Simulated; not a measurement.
The cost of calculations on CH3SeSi

CH3SeSi (SMILES [H][Se+4]([H])([H])(=[C-2])[Si-3]) has 6 atoms, and is taken here with a charge of −1 and with spin multiplicity 1. A run at the r²SCAN-D4/def2-SVPD level (109 basis functions) took 2.1 s, on 2 threads of an Arm Neoverse V1. Every run below took under ten seconds.

Neighbour distances: Si–Se 1.58 Å, C–Se 1.28 Å, Se–H 1.36 to 1.38 Å. Single points, run with an electronic-structure code. Each one ran with 2 threads of an Arm Neoverse V1.

Method     Basis                      Energy (hartree)  Wall time  Notes
r²SCAN-D4  def2-SVPD (109 functions)  −2729.26622       2.1 s      no search from other starts
HF         STO-3G (35 functions)      −2696.39155       0.30 s

No cost ratio is given, since the runs differ in settings.

The r²SCAN-D4/def2-SVPD run was launched with:
    dft run input.yaml --threads 2 --pin off --max-ram 4350MiB --events-out events.jsonl --progress --plain --runs-dir runs

Times are wall-clock times, each measured once on a shared host, where other jobs can slow it. The program was a development build of December 2026, and later builds may differ in speed. Unless noted, its times include a search for a lower state from other starts. Results belong to these settings; their convergence is not shown here.
